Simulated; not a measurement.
# How long does PBE0 take for CH3ClCuSn?

CH3ClCuSn (SMILES [CH3][Sn+]([Cl])[Cu]) has 7 atoms, and is taken here with a charge of +1 and with spin multiplicity 3, which need not be its ground state. A run at the PBE0/def2-TZVPD level (214 basis functions) finished in 59 s, on 2 threads of an Intel Xeon Platinum 8259CL (Cascade Lake).

Neighbour distances: Cu–Sn 2.46 Å, Sn–Cl 2.36 Å, Sn–C 2.18 Å, C–H 1.10 to 1.11 Å. Single point, computed with an electronic-structure code. Settings: def2-TZVPD (214 functions); unrestricted; core potential. PBE0 took 59 s on 2 threads of an Intel Xeon Platinum 8259CL (Cascade Lake). Result: energy −2354.23391 hartree.

Another geometry was used too. Neighbour distances: Cu–Sn 2.55 Å, Sn–Cl 2.29 Å, Sn–C 2.22 Å, C–H 1.09 Å. Single point, computed with an electronic-structure code. Settings: def2-SVP (104 functions); unrestricted; no search from other starts; core potential. r²SCAN-D4 took 8.4 s on 2 threads of an Intel Xeon Platinum 8259CL (Cascade Lake). Result: energy −2354.23133 hartree.

The PBE0/def2-TZVPD run was launched with `dft run input.yaml --threads 2 --pin off --max-ram 4350MiB --events-out events.jsonl --progress --plain --runs-dir runs`.

Each time is the wall time of a single run on a host shared with other jobs, which makes it rough. The times of the program are those of a development build of December 2026. Unless noted, its times include a search for a lower state from other starts. The results hold for the settings shown, and need not be converged.
